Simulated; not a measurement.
# The cost of calculations on NaGePNH5

NaGePNH5 has 9 atoms, and is taken here as neutral and with spin multiplicity 1. A run at the r²SCAN-D4/def2-SVP level (104 basis functions) finished in 3.6 s, on 2 threads of an Intel Xeon at 2.5 GHz (Skylake/Cascade Lake).

Neighbour distances include: Ge–P 2.36 Å, Na–Ge 3.07 Å, Na–P 2.73 Å, P–N 1.59 Å. Single points, computed with an electronic-structure code. Each one ran with 2 threads of an Intel Xeon at 2.5 GHz (Skylake/Cascade Lake).
- r²SCAN-D4 (def2-SVP, 104 functions; no search from other starts): 3.6 s; energy −2637.82706 hartree
- HF (STO-3G, 46 functions): 0.55 s; energy −2605.05485 hartree

No ratio is drawn from the two times, since the runs differ in settings.

The r²SCAN-D4/def2-SVP run was launched with `dft run input.yaml --threads 2 --pin off --max-ram 4350MiB --events-out events.jsonl --progress --plain --runs-dir runs`.

Times are wall-clock times, each measured once on a host shared with other jobs, which makes it rough. The program was a development build of December 2026, and later builds may differ in speed. Unless noted, its times include a search for a lower state from other starts. Results belong to these settings; their convergence is not shown here.
